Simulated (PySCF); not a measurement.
# The cost of calculations on C5H6F2O2

C5H6F2O2 (SMILES FC1OCC12COC2F) has 15 atoms, and is taken here as neutral and with spin multiplicity 1. A TDDFT calculation at the PBE0/def2-SVPD level (240 basis functions) finished in 62 s in PySCF, on 1 thread of an Arm Neoverse V1. Every run below took under five minutes.

Neighbour distances: C–F 1.37 Å, C–O 1.39 to 1.44 Å, C–C 1.53 Å, C–H 1.09 to 1.10 Å. TDDFT calculations with polarisability, run with PySCF 2.14.0 (with in-house routines). Settings: density fitting. Hardware for each run: 1 thread of an Arm Neoverse V1.

| Method | Basis | Lowest singlet excitation (eV) | HOMO–LUMO gap (eV) | Wall time | Notes |
| --- | --- | --- | --- | --- | --- |
| PBE0 | def2-SVPD (240 functions) | 7.77 | 9.17 | 62 s | 6 singlets and 2 triplets |
| ωB97X-D | pcSseg-0 (93 functions) | 8.58 | 13.76 | 13 s | 3 singlets |

No ratio is drawn from the two times, since the runs differ in settings.

Each time is the wall time of a single run on a host shared with other jobs, which makes it rough. Results belong to these settings; their convergence is not shown here.
